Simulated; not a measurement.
# SiN2H5Cl at 2 levels of theory: results, times and hardware

SiN2H5Cl (SMILES N.[NH2+]=[Si-]Cl) has 9 atoms, and is taken here as neutral and with spin multiplicity 1. A run at the r²SCAN-D4/def2-SVP level (89 basis functions) needed 2.8 s, on 1 thread of an Arm Neoverse V1.

Neighbour distances: Si–Cl 2.13 Å, Si–N 1.71 Å, N–H 1.00 to 1.01 Å. No bond of normal length joins SiNH2Cl and NH3, which come within 2.43 Å. Single points, run with an electronic-structure code. Hardware for each run: 1 thread of an Arm Neoverse V1.

| Method | Basis | Energy (hartree) | Wall time | Notes |
| --- | --- | --- | --- | --- |
| r²SCAN-D4 | def2-SVP (89 functions) | −861.82851 | 2.8 s | no search from other starts |
| HF | STO-3G (33 functions) | −850.61947 | 0.20 s |  |

No cost ratio is given, since the runs differ in settings.

The r²SCAN-D4/def2-SVP run was launched with `dft run input.yaml --threads 1 --pin off --max-ram 2610MiB --events-out events.jsonl --progress --plain --runs-dir runs`.

Times are wall-clock times, each measured once on a shared host, where other jobs can slow it. The times of the program are those of a development build of December 2026. Unless noted, its times include a search for a lower state from other starts. The results hold for the settings shown, and need not be converged.
